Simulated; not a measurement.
# The cost of calculations on C3H7BN2Si

C3H7BN2Si (SMILES Bn1cnc([SiH3])c1) has 14 atoms, and is taken here as neutral and with spin multiplicity 1. A run at the CCSD(T)/def2-SVP level (137 basis functions) took 57 s, on 2 threads of an Intel Xeon at 2.5 GHz (Skylake/Cascade Lake). Every run below took under a minute.

Neighbour distances include: Si–C 1.87 Å, C–N 1.29 to 1.41 Å, C–C 1.37 Å, B–N 1.42 Å. Single points, run with an electronic-structure code. Hardware for each run: 2 threads of an Intel Xeon at 2.5 GHz (Skylake/Cascade Lake).

| Method | Basis | Energy (hartree) | Correlation energy (hartree) | Wall time | Notes |
| --- | --- | --- | --- | --- | --- |
| MP2 | def2-TZVPP (326 functions) | −541.40299 | −1.09301 | 46 s | 11 frozen orbitals |
| CCSD(T) | def2-SVP (137 functions) | −540.91415 | −0.98627 | 57 s | 11 frozen orbitals |

No cost ratio is given, since the runs differ in settings.

Another geometry was used too. Neighbour distances include: Si–C 1.87 Å, C–N 1.29 to 1.39 Å, C–C 1.36 Å, B–N 1.41 Å. Single point, run with an electronic-structure code. Settings: def2-SVP (137 functions); no search from other starts. r²SCAN-D4 took 10 s on 2 threads of an Intel Xeon at 2.5 GHz (Skylake/Cascade Lake). Result: energy −541.92609 hartree, HOMO–LUMO gap 3.89 eV.

The CCSD(T)/def2-SVP run was launched with `dft run input.yaml --threads 2 --pin off --max-ram 5220MiB --events-out events.jsonl --progress --plain --runs-dir runs`.

Each time is the wall time of a single run on a shared host, where other jobs can slow it. The times of the program are those of a development build of December 2026. Unless noted, its times include a search for a lower state from other starts. Results belong to these settings; their convergence is not shown here.
